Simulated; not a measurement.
# Timings for Be15ZnSe16: PBEsol and HSE06

The system is a periodic cell of composition Be15ZnSe16. A run at the HSE06+SOC level (128 atoms, 1×1×1 k mesh) needed 25 min, on one NVIDIA GB300 GPU and 8 threads of an Arm Neoverse V2.

Cell: 128 atoms, space group P1, edges of 14.598 Å, angles of 60°, 17.18 Å³ per atom. Single point with forces, populations and analysis of states, run with an electronic-structure code. Settings: plane waves to 420 eV with PAW; a 1×1×1 k mesh; noncollinear spin. HSE06+SOC took 25 min on one NVIDIA GB300 GPU and 8 threads of an Arm Neoverse V2. Result: gap 3.29 eV, largest force 0.160 eV/Å.

Starting cell: 128 atoms, space group P1, edges of 14.592 Å, angles of 60°, 17.16 Å³ per atom. Relaxation of the atoms and part of the cell, computed with an electronic-structure code. Further output: populations. Settings: plane waves to 420 eV with PAW; a 1×1×1 shifted k mesh; no spin polarisation. PBEsol took 13 s on one NVIDIA GB300 GPU and 8 threads of an Arm Neoverse V2. Result: relaxed volume 17.18 Å³/atom, gap 3.11 eV.

The HSE06+SOC run was launched with `dft run in.yaml --threads 8 --pin off --max-ram 118750MiB --runs-dir r --events-out ev --progress --plain --backend cuda --devices 0,`.

Times are wall-clock times, each measured once on a host shared with other jobs, which makes it rough. Other jobs may have used the GPU too. The program was a development build of December 2026, and later builds may differ in speed. With spin, its times can include a search for a lower state. Gaps are read on the k mesh, which can miss the band edges. The results hold for the settings shown, and need not be converged.
